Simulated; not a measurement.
# Timings for SrCu2GeS4: PBE, HSE06 and more

The system is a crystal of composition SrCu2GeS4. A run at the HSE06 level (8 atoms, 4×4×4 k mesh) took 3.0 min, on 4 threads of an Arm Neoverse V1. Every run below took under five minutes.

Cell: 8 atoms, space group I-42m, edges of 6.074 Å, angles of 117.9°, 117.9° and 93.7°, 20.39 Å³ per atom. Single points with forces, stress and bands on a path, run with an electronic-structure code. Settings: no spin polarisation. Each one ran with 4 threads of an Arm Neoverse V1.

| Method | Basis | k mesh | Gap (eV) | Pressure (GPa) | Largest force (eV/Å) | Wall time | Notes |
| --- | --- | --- | --- | --- | --- | --- | --- |
| PBE | PAW, 420 eV | 6×6×6 | 0.89 | 1.8 | 0.262 | 19 s |  |
| r²SCAN | PAW, 500 eV | 6×6×6 | 1.15 | 0.0 | 0.002 | 21 s | also fields on a grid |
| HSE06 | PAW, 420 eV | 4×4×4 | 1.98 | 0.8 | 0.211 | 3.0 min | also fields on a grid |
| PBE0 | PAW, 420 eV | 4×4×4 | 2.68 | 0.6 | 0.236 | 3.0 min |  |

No ratio to PBE is drawn for r²SCAN, HSE06 or PBE0, since the runs differ in settings.

Starting cell: 8 atoms, space group I-42m, edges of 6.183 Å, angles of 119.4°, 119.4° and 91.1°, 21.08 Å³ per atom. Relaxation of cell and atoms, computed with an electronic-structure code. Settings: plane waves to 500 eV with PAW; a 6×6×6 k mesh; no spin polarisation. r²SCAN took 90 s on 4 threads of an Arm Neoverse V1. Result: relaxed volume 20.39 Å³/atom, gap 1.15 eV.

The HSE06 run was launched with `dft run input.yaml --threads 4 --pin off --max-ram 5529MiB --backend cpu --events-out ev --progress --plain --runs-dir out`.

Times are wall-clock times, each measured once on a host shared with other jobs, which makes it rough. The program was a development build of December 2026, and later builds may differ in speed. Gaps are read on the k mesh, which can miss the band edges. The results hold for the settings shown, and need not be converged.
